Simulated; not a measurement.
# What PBE and CCSD(T) cost for C2H7B5

C2H7B5 has 14 atoms, and is taken here as neutral and with spin multiplicity 1. A run at the CCSD(T)/def2-SVP level (133 basis functions) finished in 15 s, on 4 threads of an Arm Neoverse V2, building on an earlier run. Every run below took under a minute.

Neighbour distances include: C–C 1.63 Å, B–C 1.55 to 1.76 Å, B–B 1.65 to 1.84 Å, C–H 1.10 Å. Single points, computed with an electronic-structure code. Settings: no search from other starts; started from an earlier run. Hardware for each run: 4 threads of an Arm Neoverse V2.

| Method | Basis | Energy (hartree) | Correlation energy (hartree) | HOMO–LUMO gap (eV) | Dipole (D) | Wall time | Notes |
| --- | --- | --- | --- | --- | --- | --- | --- |
| PBE-D4 | def2-TZVP (259 functions) | −204.42748 | – | 6.11 | 2.51 | 3.8 s | also forces |
| revPBE-D4 | def2-TZVP (259 functions) | −204.71821 | – | 6.15 | – | 3.1 s |  |
| r²SCAN-D4 | def2-TZVP (259 functions) | −204.60225 | – | 6.67 | – | 6.0 s |  |
| HF | def2-TZVP (259 functions) | −203.23104 | – | 13.03 | – | 2.2 s |  |
| B3LYP-D4 | def2-TZVP (259 functions) | −204.75203 | – | 7.76 | – | 4.3 s |  |
| PBE0-D4 | def2-TZVP (259 functions) | −204.47433 | – | 8.20 | – | 4.6 s |  |
| MP2 | def2-TZVP (259 functions) | −204.10008 | −0.86904 | – | – | 4.4 s | 7 frozen orbitals |
| CCSD(T) | def2-SVP (133 functions) | −203.84635 | −0.82135 | – | – | 15 s | 7 frozen orbitals |

No ratio to PBE-D4/def2-TZVP is drawn for the higher levels, since the runs differ in settings.

The CCSD(T)/def2-SVP run was launched with `dft run in.yaml --threads 4 --pin off --events-out ev --progress --plain --max-ram 4787MiB`.

Times are wall-clock times, each measured once on a shared host, where other jobs can slow it. The times of the program are those of a development build of December 2026. The results hold for the settings shown, and need not be converged.
